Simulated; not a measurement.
# Rb3Na2: results and run times by method

The system is a crystal of composition Rb3Na2. A run at the r²SCAN level (5 atoms, 8×8×2 k mesh) took 45 s, on 1 thread of an Intel Xeon Platinum 8375C (Ice Lake). Every run below took under five minutes.

Cell: 5 atoms, space group C2/m, edges of 4.690, 4.690 and 15.667 Å, angles of 98.2°, 98.2° and 90.1°, 67.51 Å³ per atom. Single points with forces and stress, run with an electronic-structure code. Settings: an 8×8×2 k mesh; no spin polarisation. Hardware for each run: 1 thread of an Intel Xeon Platinum 8375C (Ice Lake).

| Method | Basis | Gap (eV) | Pressure (GPa) | Wall time | Notes |
| --- | --- | --- | --- | --- | --- |
| PBE | PAW, 420 eV | none | 0.0 | 1.9 min | also bands on a path, DOS, Bader charges, populations and fields on a grid |
| r²SCAN | PAW, 500 eV | none | 0.1 | 45 s |  |

No cost ratio is given, since the runs differ in settings.

The r²SCAN run was launched with `dft run input.yaml --threads 1 --pin off --max-ram 2560MiB --backend cpu --events-out ev --progress --plain --runs-dir out`.

Times are wall-clock times, each measured once on a shared host, where other jobs can slow it. The program was a development build of December 2026, and later builds may differ in speed. Results belong to these settings; their convergence is not shown here.
